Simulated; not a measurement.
# What PBE and CCSD(T) cost for LiAlSiH4

LiAlSiH4 has 7 atoms, and is taken here as neutral and with spin multiplicity 1. A run at the CCSD(T)/def2-TZVPP level (159 basis functions) finished in 14 s, on 2 threads of an Arm Neoverse V1. Every run below took under a minute.

Neighbour distances include: Al–Si 2.69 Å, Li–Si 2.49 Å, Li–Al 2.92 Å, Si–H 1.50 to 1.56 Å. Single points, computed with an electronic-structure code. Settings: def2-TZVPP (159 functions). Each one ran with 2 threads of an Arm Neoverse V1.

| Method | Energy (hartree) | Correlation energy (hartree) | HOMO–LUMO gap (eV) | Wall time | Notes |
| --- | --- | --- | --- | --- | --- |
| PBE-D4 | −541.51632 | – | – | 1.6 s |  |
| r²SCAN-D4 | −541.76410 | – | – | 3.9 s |  |
| B3LYP-D4 | −541.89553 | – | – | 2.5 s |  |
| PBE0-D4 | −541.57293 | – | 3.15 | 2.2 s |  |
| ωB97M-V | −541.76790 | – | – | 9.0 s |  |
| CCSD(T) | −540.92264 | −0.31536 | – | 14 s | 10 frozen orbitals |

On like hardware and at like settings, r²SCAN-D4 took about 2.4 times as long as PBE-D4, ωB97M-V about 5.6 times and CCSD(T) about 8.8 times.

The CCSD(T) run was launched with `dft run in.yaml --threads 2 --pin off --events-out ev --progress --plain --max-ram 4352MiB`.

Each time is the wall time of a single run on a host shared with other jobs, which makes it rough. The program was a development build of December 2026, and later builds may differ in speed. Unless noted, its times include a search for a lower state from other starts. Results belong to these settings; their convergence is not shown here.
